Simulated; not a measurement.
# The cost of calculations on Si2H2O2F

Si2H2O2F (SMILES O=[Si+]O[SiH2]F) has 7 atoms, and is taken here with a charge of +1 and with spin multiplicity 1. A run at the r²SCAN-D4/def2-SVP level (88 basis functions) took 4.2 s, on 1 thread of an Arm Neoverse N1. Every run below took under ten seconds.

Neighbour distances: Si–F 1.58 Å, Si–O 1.48 to 1.84 Å, Si–H 1.44 Å. Single points, computed with an electronic-structure code. Hardware for each run: 1 thread of an Arm Neoverse N1.
- r²SCAN-D4 (def2-SVP, 88 functions; no search from other starts): 4.2 s; energy −829.71116 hartree, HOMO–LUMO gap 4.33 eV
- HF (STO-3G, 35 functions): 0.38 s; energy −817.86954 hartree

No cost ratio is given, since the runs differ in settings.

The r²SCAN-D4/def2-SVP run was launched with `dft run input.yaml --threads 1 --pin off --max-ram 2610MiB --events-out events.jsonl --progress --plain --runs-dir runs`.

Times are wall-clock times, each measured once on a shared host, where other jobs can slow it. The times of the program are those of a development build of December 2026. Unless noted, its times include a search for a lower state from other starts. Results belong to these settings; their convergence is not shown here.
